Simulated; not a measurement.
# C4H10GeSi: results and run times by method

C4H10GeSi (SMILES C=C[SiH]([GeH3])C=C) has 16 atoms, and is taken here as neutral and with spin multiplicity 3, which need not be its ground state. A run at the PBE0/def2-SVPD level (222 basis functions) took 21 s, on 2 threads of an Arm Neoverse V2. Every run below took under a minute.

Neighbour distances include: Ge–Si 2.39 Å, Si–C 1.88 Å, C–C 1.34 Å, Ge–H 1.54 Å. Single point, run with an electronic-structure code. Settings: def2-SVPD (222 functions); unrestricted. PBE0 took 21 s on 2 threads of an Arm Neoverse V2. Result: energy −2523.70172 hartree.

Another geometry was used too. Neighbour distances include: Ge–Si 2.35 Å, Si–C 1.89 Å, C–C 1.32 Å, Ge–H 1.50 Å. Single point, computed with an electronic-structure code. Settings: def2-SVP (156 functions); unrestricted; no search from other starts. r²SCAN-D4 took 11 s on 2 threads of an Arm Neoverse V2. Result: energy −2524.13259 hartree.

The PBE0/def2-SVPD run was launched with `dft run input.yaml --threads 2 --pin off --max-ram 5220MiB --events-out events.jsonl --progress --plain --runs-dir runs`.

Each time is the wall time of a single run on a shared host, where other jobs can slow it. The times of the program are those of a development build of December 2026. Unless noted, its times include a search for a lower state from other starts. The results hold for the settings shown, and need not be converged.
